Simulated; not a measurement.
# How long does RPA@PBE take for C5H12O3W?

C5H12O3W has 21 atoms, and is taken here as neutral and with spin multiplicity 1. A run at the RPA@PBE/def2-TZVP level (360 basis functions) finished in 44 s, on 4 threads of an Arm Neoverse N1, building on an earlier run. Every run below took under a minute.

Neighbour distances include: W–O 1.92 to 1.94 Å, W–C 1.76 Å, C–C 1.49 to 1.55 Å, O–H 0.97 to 0.98 Å. Single points, computed with an electronic-structure code. Settings: def2-TZVP (360 functions); no search from other starts; core potential; started from an earlier run. Each run used 4 threads of an Arm Neoverse N1.

| Method | Energy (hartree) | Correlation energy (hartree) | HOMO–LUMO gap (eV) | Dipole (D) | Wall time | Notes |
| --- | --- | --- | --- | --- | --- | --- |
| PBE-D4 | −490.35886 | – | 3.72 | 2.17 | 14 s | also forces |
| r²SCAN-D4 | −490.61417 | – | 4.08 | – | 21 s |  |
| PBE0-D4 | −490.31301 | – | 5.77 | – | 20 s |  |
| ωB97X-V | −490.61987 | – | 9.82 | – | 46 s |  |
| PBE-QIDH | −490.11089 | – | – | – | 37 s | 8 frozen orbitals |
| MP2 | −489.54165 | −2.01779 | – | – | 32 s | 8 frozen orbitals |
| RPA@PBE | −490.44697 | −3.04529 | – | – | 44 s | 8 frozen orbitals |

No ratio to PBE-D4 is drawn for the higher levels, since the runs differ in settings.

The RPA@PBE run was launched with `dft run in.yaml --threads 4 --pin off --events-out ev --progress --plain --max-ram 4787MiB`.

Times are wall-clock times, each measured once on a shared host, where other jobs can slow it. The program was a development build of December 2026, and later builds may differ in speed. The results hold for the settings shown, and need not be converged.
